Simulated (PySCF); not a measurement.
# Timings for Ge2P2H6F2: B97-D, B3LYP and more

Ge2P2H6F2 (SMILES FP(F)[P]([GeH3])[GeH3]) has 12 atoms, and is taken here as neutral and with spin multiplicity 1. An NMR calculation at the B3LYP/pcSseg-1 level (194 basis functions) needed 17 s in PySCF, on 1 thread of an AMD EPYC 9R45 (Zen 5). Every run below took under a minute.

Neighbour distances: Ge–P 2.33 to 2.34 Å, P–P 2.23 Å, P–F 1.61 to 1.62 Å, Ge–H 1.53 to 1.54 Å. NMR calculations, run with PySCF 2.14.0 (with in-house routines). Settings: pcSseg-1 (194 functions); density fitting. Each one ran with 1 thread of an AMD EPYC 9R45 (Zen 5).
- B97-D: 25 s; mean H shielding 27.30 ppm, HOMO–LUMO gap 4.35 eV
- KT2: 24 s; mean H shielding 27.10 ppm, HOMO–LUMO gap 4.20 eV
- B3LYP: 17 s; mean H shielding 27.36 ppm, HOMO–LUMO gap 5.85 eV
- PBE0: 17 s; mean H shielding 27.19 ppm, HOMO–LUMO gap 6.22 eV
- mPW1PW91: 18 s; mean H shielding 27.24 ppm, HOMO–LUMO gap 6.25 eV

At the same numerical settings on the same kind of machine, PBE0 took about 0.70 times as long as B97-D. A ratio under one can come from fewer iterations or a quieter host.

Times are wall-clock times, each measured once on a shared host, where other jobs can slow it. Results belong to these settings; their convergence is not shown here.
